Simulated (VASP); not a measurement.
# The cost of calculations on CaMgO2

The system is an interface cell of composition CaMgO2. A run at the HSE06 level (4 atoms, 4×4×2 k mesh) took 6.9 min in VASP, with 1 MPI rank on an Intel Xeon Platinum 8488C (Sapphire Rapids). Every run below took under ten minutes.

Cell: 4 atoms, edges of 3.371, 3.371 and 4.432 Å, angles of 90°. Single points with forces and stress, run with VASP 6.6.1. Settings: plane waves to 520 eV with PAW (Ca_sv, Mg, O); no spin polarisation. Each one ran with 1 MPI rank on an Intel Xeon Platinum 8488C (Sapphire Rapids).

| Method | k mesh | Gap (eV) | Wall time |
| --- | --- | --- | --- |
| PBEsol | 6×6×4 | 2.71 | 18 s |
| HSE06 | 4×4×2 | 4.38 | 6.9 min |

No ratio is drawn from the two times, since the runs differ in settings. The time of HSE06 includes a first step with PBE, which took 8.6 s. A busy host probably lengthened the run of HSE06.

Each step of the HSE06 run was launched with `mpirun -np 1 vasp_std > vasp.out`.

Times are wall-clock times, each measured once on a shared host, where other jobs can slow it. Gaps lie between the cell's highest filled and lowest empty level on the k mesh. The 4×4×2 mesh is coarse, and a denser one would cost more. The results hold for the settings shown, and need not be converged.
